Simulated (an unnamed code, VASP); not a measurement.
# Timings for C18Br: r²SCAN

The system is a slab of composition C18Br. A relaxation of the atoms at the r²SCAN level (19 atoms, 2×2×1 k mesh) needed 4.4 min in the unnamed code, on 4 threads of an Intel Xeon Platinum 8488C (Sapphire Rapids).

Starting cell: 19 atoms, edges of 7.398, 7.398 and 11.000 Å, angles of 90°, 90° and 120°. Relaxation of the atoms, computed with the unnamed code. Settings: plane waves to 500 eV with PAW; a 2×2×1 k mesh; spin-polarised. r²SCAN took 4.4 min on 4 threads of an Intel Xeon Platinum 8488C (Sapphire Rapids). Result: no gap.

Cell: 19 atoms, edges of 7.398, 7.398 and 11.000 Å, angles of 90°, 90° and 120°. Its atoms' positions may differ from those above. Single point with forces, stress and populations, computed with VASP 6.6.1. Settings: plane waves to 520 eV with PAW (Br, C); a 2×2×1 k mesh; spin-polarised; LDA. Result: no gap, largest force 0.010 eV/Å.

The r²SCAN run was launched with `dft run input.yaml --threads 4 --pin off --max-ram 10240MiB --backend cpu --events-out ev --progress --plain --runs-dir out`.

Each time is the wall time of a single run on a host shared with other jobs, which makes it rough. The times of the unnamed code are those of a development build of December 2026. The 2×2×1 mesh is coarse, and a denser one would cost more. Some runs may not have reached the lowest state. The results hold for the settings shown, and need not be converged.
